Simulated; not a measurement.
# What PBE and r²SCAN cost for YbCuSi

The system is a periodic cell of composition YbCuSi. A run at the r²SCAN level (24 atoms, 3×3×3 k mesh) needed 26 s, on 8 threads of an Intel Xeon Platinum 8259CL (Cascade Lake).

Cell: 24 atoms, space group P6_3/mmc, edges of 7.831, 8.182 and 8.182 Å, angles of 120°, 90° and 90°, 18.92 Å³ per atom. Single point with forces, stress and fields on a grid, computed with an electronic-structure code. Settings: plane waves to 420 eV with PAW; a 3×3×3 k mesh; no spin polarisation. PBE took 8.9 s on 8 threads of an Arm Neoverse V2. Result: no gap, pressure −0.1 GPa.

Another cell: 24 atoms, space group P6_3/mmc, edges of 7.905, 8.087 and 8.087 Å, angles of 120°, 90° and 90°, 18.65 Å³ per atom. Single point with forces and stress, run with an electronic-structure code. Settings: plane waves to 500 eV with PAW; a 3×3×3 k mesh; no spin polarisation. r²SCAN took 26 s on 8 threads of an Intel Xeon Platinum 8259CL (Cascade Lake). Result: no gap, pressure −0.1 GPa.

The r²SCAN run was launched with `dft run input.yaml --threads 8 --pin off --max-ram 14336MiB --backend cpu --events-out ev --progress --plain --runs-dir out`.

Times are wall-clock times, each measured once on a host shared with other jobs, which makes it rough. The times of the program are those of a development build of December 2026. The results hold for the settings shown, and need not be converged.
